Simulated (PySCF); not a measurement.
# Timings for C6H9: PBE0 and B3LYP

C6H9 (SMILES CC(C)[c+]1cc1) has 15 atoms, and is taken here with a charge of +1 and with spin multiplicity 1. A TDDFT calculation at the B3LYP/def2-SVPD level (192 basis functions) took 21 s in PySCF, on 1 thread of an Arm Neoverse V2. Every run below took under a minute.

Neighbour distances: C–C 1.36 to 1.53 Å, C–H 1.09 to 1.11 Å. TDDFT calculation with polarisability, run with PySCF 2.14.0 (with in-house routines). Settings: def2-SVPD (192 functions); density fitting; continuum solvent, chloroform. B3LYP (6 singlets) took 21 s on 1 thread of an Arm Neoverse V2. Result: lowest singlet excitation 6.39 eV, HOMO–LUMO gap 7.28 eV.

The geometry is the same as above. NMR calculation, run with PySCF 2.14.0 (with in-house routines). Settings: pcSseg-1 (147 functions); density fitting; continuum solvent, methanol. PBE0 took 12 s on 1 thread of an Arm Neoverse V2. Result: mean C shielding 80.7 ppm, mean H shielding 27.38 ppm, HOMO–LUMO gap 7.93 eV.

Each time is the wall time of a single run on a shared host, where other jobs can slow it. The results hold for the settings shown, and need not be converged.
